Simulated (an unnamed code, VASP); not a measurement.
# CaMg7S8: PBEsol and HSE06

The system is a periodic cell of composition CaMg7S8. A run at the HSE06 level (64 atoms, 1×1×1 k mesh) needed 4.1 min in the unnamed code, on 7 threads of an Arm Neoverse V2.

Cell: 64 atoms, space group P-1, edges of 10.503 Å, angles of 90°, 18.10 Å³ per atom. Single point with forces, populations and analysis of states, run with the unnamed code. Settings: plane waves to 420 eV with PAW; a 1×1×1 k mesh; no spin polarisation. HSE06 took 4.1 min on 7 threads of an Arm Neoverse V2. Result: gap 4.11 eV, largest force 0.056 eV/Å.

The cell is the same as above. Single point with forces and stress, run with VASP 6.6.1. Settings: plane waves to 520 eV with PAW (Ca_sv, Mg, S); a 1×1×1 shifted k mesh; no spin polarisation. PBEsol result: gap 3.97 eV, pressure −0.1 GPa, largest force 0.031 eV/Å.

Times are wall-clock times, each measured once on a shared host, where other jobs can slow it. The unnamed code was a development build of December 2026, and later builds may differ in speed. Gaps are read on the k mesh, which can miss the band edges. Results belong to these settings; their convergence is not shown here.
